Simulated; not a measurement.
# LiAlSi3H8: results and run times by method

LiAlSi3H8 has 13 atoms, and is taken here as neutral and with spin multiplicity 1. A run at the r²SCAN-D4/def2-SVP level (121 basis functions) finished in 3.3 s, on 2 threads of an Intel Xeon at 2.7 GHz.

Neighbour distances include: Si–Si 2.37 Å, Al–Si 2.37 to 2.48 Å, Li–Si 2.72 Å, Li–Al 3.01 Å. No bond of normal length joins LiAlSi3H7 and H, which come within 2.18 Å. Single points, run with an electronic-structure code. Hardware for each run: 2 threads of an Intel Xeon at 2.7 GHz.

| Method | Basis | Energy (hartree) | Wall time | Notes |
| --- | --- | --- | --- | --- |
| r²SCAN-D4 | def2-SVP (121 functions) | −1122.58839 | 3.3 s | no search from other starts |
| HF | STO-3G (49 functions) | −1107.60101 | 0.57 s |  |

No cost ratio is given, since the runs differ in settings.

The r²SCAN-D4/def2-SVP run was launched with `dft run input.yaml --threads 2 --pin off --max-ram 4350MiB --events-out events.jsonl --progress --plain --runs-dir runs`.

Times are wall-clock times, each measured once on a host shared with other jobs, which makes it rough. The times of the program are those of a development build of December 2026. Unless noted, its times include a search for a lower state from other starts. The results hold for the settings shown, and need not be converged.
